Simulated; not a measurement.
# Timings for MoSi31: PBE, HSE06 and more

The system is a supercell of composition MoSi31. A run at the HSE06 level (32 atoms, 1×1×1 shifted k mesh) took 27 s, on 8 threads of an Intel Xeon 6975P-C (Granite Rapids), building on an earlier run.

Cell: 32 atoms, edges of 9.474 Å, angles of 109.5°, 20.46 Å³ per atom. Single points with forces, run with an electronic-structure code. Settings: a 1×1×1 shifted k mesh; spin-polarised; total moment held. Hardware for each run: 8 threads of an Intel Xeon 6975P-C (Granite Rapids).
- PBE (plane waves to 550 eV with PAW (an earlier set)): 4.7 s; gap 0.96 eV, largest force 0.020 eV/Å, net moment 2.00 μB
- r²SCAN (plane waves to 500 eV with PAW (an earlier set)): 7.4 s; gap 1.46 eV, largest force 0.114 eV/Å, net moment 2.00 μB
- HSE06 (plane waves to 420 eV with PAW (an earlier set); started from an earlier run; also populations, field gradients and analysis of states): 27 s; largest force 0.118 eV/Å

No ratio to PBE is drawn for r²SCAN or HSE06, since the runs differ in settings. At one k point in this cell, the results of HSE06 may be off.

The HSE06 run was launched with `dft run input.yaml --threads 8 --pin off --max-ram 19783MiB --backend cpu --events-out ev --progress --plain --runs-dir out`.

Times are wall-clock times, each measured once on a shared host, where other jobs can slow it. The times of the program are those of a development build of December 2026. With spin, its times can include a search for a lower state. Gaps lie between the cell's highest filled and lowest empty level on the k mesh. The 1×1×1 mesh is coarse, and a denser one would cost more. Results belong to these settings; their convergence is not shown here.
